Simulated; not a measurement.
# Timings for Ga2O2: PBE, RPA@PBE and more

Ga2O2 has 4 atoms, and is taken here as neutral and with spin multiplicity 5, which need not be its ground state. A run at the RPA@PBE/def2-TZVP level (158 basis functions) needed 4.1 s, on 4 threads of an Arm Neoverse V2, building on an earlier run.

Neighbour distances: Ga–Ga 2.81 Å, Ga–O 1.85 to 1.94 Å. Single points, run with an electronic-structure code. Settings: unrestricted; no search from other starts. Each run used 4 threads of an Arm Neoverse V2.

| Method | Basis | Energy (hartree) | Correlation energy (hartree) | Wall time | Notes |
| --- | --- | --- | --- | --- | --- |
| PBE-D4 | def2-TZVP (158 functions) | −3999.35680 | – | 4.9 s | started from an earlier run |
| r²SCAN-D4 | def2-TZVP (158 functions) | −3999.99856 | – | 13 s | started from an earlier run |
| HF | STO-3G (46 functions) | −3949.65267 | – | 1.2 s |  |
| B3LYP-D4 | def2-TZVP (158 functions) | −4000.18381 | – | 8.5 s | started from an earlier run |
| HSE06-D4 | def2-TZVP (158 functions) | −3999.41222 | – | 8.5 s | started from an earlier run |
| PBE0-D4 | def2-TZVP (158 functions) | −3999.41879 | – | 8.5 s | started from an earlier run |
| MP2 | def2-TZVP (158 functions) | −3997.00535 | −0.79816 | 3.2 s | 20 frozen orbitals; started from an earlier run |
| RPA@PBE | def2-TZVP (158 functions) | −3997.37122 | −1.27253 | 4.1 s | 20 frozen orbitals; started from an earlier run |

No ratio to PBE-D4/def2-TZVP is drawn for the higher levels, because of a start from an earlier run.

The RPA@PBE/def2-TZVP run was launched with `dft run in.yaml --threads 4 --pin off --events-out ev --progress --plain --max-ram 3916MiB`.

Times are wall-clock times, each measured once on a shared host, where other jobs can slow it. The program was a development build of December 2026, and later builds may differ in speed. Results belong to these settings; their convergence is not shown here.
